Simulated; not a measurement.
# How long does CCSD(T) take for C2H7ClSi2?

C2H7ClSi2 has 12 atoms, and is taken here as neutral and with spin multiplicity 1. A run at the CCSD(T)/def2-TZVPP level (286 basis functions) took 4.4 min, on 4 threads of an Arm Neoverse V1.

Neighbour distances include: Si–Si 2.54 Å, C–Cl 1.78 Å, Si–C 1.84 to 1.95 Å, Si–H 1.48 to 1.62 Å. Single points, run with an electronic-structure code. Each one ran with 4 threads of an Arm Neoverse V1.

| Method | Basis | Energy (hartree) | Correlation energy (hartree) | HOMO–LUMO gap (eV) | Dipole (D) | Wall time | Notes |
| --- | --- | --- | --- | --- | --- | --- | --- |
| PBE-D4 | def2-TZVPP (286 functions) | −1119.04075 | – | 3.44 | 2.56 | 3.9 s | also forces |
| r²SCAN-D4 | def2-TZVPP (286 functions) | −1119.49635 | – | 3.79 | 2.74 | 7.5 s | also forces |
| PBE0-D4 | def2-TZVPP (286 functions) | −1119.14496 | – | 5.25 | – | 4.9 s |  |
| ωB97M-V | def2-TZVPP (286 functions) | −1119.51587 | – | 9.14 | 2.67 | 20 s | also forces |
| ωB97X-V | def2-TZVPP (286 functions) | −1119.44304 | – | 9.45 | – | 13 s |  |
| B2PLYP | def2-TZVPP (286 functions) | −1119.17311 | – | – | – | 10 s | 17 frozen orbitals |
| MP2 | def2-QZVPP (534 functions) | −1118.05446 | −0.84183 | – | – | 52 s | 17 frozen orbitals |
| CCSD(T) | def2-TZVPP (286 functions) | −1118.06494 | −0.88633 | – | – | 4.4 min | 17 frozen orbitals |

On like hardware and at like settings, r²SCAN-D4/def2-TZVPP took about 1.9 times as long as PBE-D4/def2-TZVPP, and ωB97M-V/def2-TZVPP about 5.1 times. No ratio to PBE-D4/def2-TZVPP is drawn for the other higher levels, since the runs differ in settings.

The CCSD(T)/def2-TZVPP run was launched with `dft run in.yaml --threads 4 --pin off --events-out ev --progress --plain --max-ram 10444MiB`.

Each time is the wall time of a single run on a host shared with other jobs, which makes it rough. The program was a development build of December 2026, and later builds may differ in speed. Unless noted, its times include a search for a lower state from other starts. Results belong to these settings; their convergence is not shown here.
